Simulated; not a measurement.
# C4H2N2Se: results and run times by method

C4H2N2Se (SMILES C#Cc1c[se]nn1) has 9 atoms, and is taken here as neutral and with spin multiplicity 1. A run at the r²SCAN-D4/def2-SVP level (126 basis functions) took 2.2 s, on 2 threads of an Intel Xeon. Every run below took under ten seconds.

Neighbour distances include: N–Se 1.86 Å, C–Se 1.83 Å, N–N 1.23 Å, C–N 1.35 Å. Single points, run with an electronic-structure code. Each run used 2 threads of an Intel Xeon.

| Method | Basis | Energy (hartree) | Wall time | Notes |
| --- | --- | --- | --- | --- |
| r²SCAN-D4 | def2-SVP (126 functions) | −2663.91979 | 2.2 s | no search from other starts |
| HF | STO-3G (50 functions) | −2631.66265 | 0.59 s |  |

No ratio is drawn from the two times, since the runs differ in settings.

The r²SCAN-D4/def2-SVP run was launched with `dft run input.yaml --threads 2 --pin off --max-ram 4350MiB --events-out events.jsonl --progress --plain --runs-dir runs`.

Each time is the wall time of a single run on a shared host, where other jobs can slow it. The times of the program are those of a development build of December 2026. Unless noted, its times include a search for a lower state from other starts. The results hold for the settings shown, and need not be converged.
